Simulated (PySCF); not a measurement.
# B3PbH12 at 4 levels of theory: results, times and hardware

B3PbH12 has 16 atoms, and is taken here with a charge of −1 and with spin multiplicity 1. A run at the PBE0 level (128 basis functions) needed 9.0 s in PySCF, on 2 threads of an Arm Neoverse V2, building on an earlier run.

Neighbour distances: B–Pb 2.66 Å, Pb–H 2.20 Å, B–H 1.23 to 1.27 Å. Single points with forces, computed with PySCF 2.14.0. Settings: Pb def2-SVP with ECP60, B def2-SVP, H def2-SVP (128 functions); density fitting; started from an earlier run. Hardware for each run: 2 threads of an Arm Neoverse V2.
- revPBE: 9.2 s; energy −274.64336 hartree, HOMO–LUMO gap 4.64 eV
- M06-L: 18 s; energy −274.73677 hartree, HOMO–LUMO gap 5.19 eV
- HF: 3.0 s; energy −272.75529 hartree, HOMO–LUMO gap 11.81 eV
- PBE0: 9.0 s; energy −274.46384 hartree, HOMO–LUMO gap 6.37 eV

No ratio to revPBE is drawn for M06-L or PBE0, because of a start from an earlier run.

The PBE0 run was launched with `OMP_NUM_THREADS=2 python run.py`.

Times are wall-clock times, each measured once on a shared host, where other jobs can slow it. The results hold for the settings shown, and need not be converged.
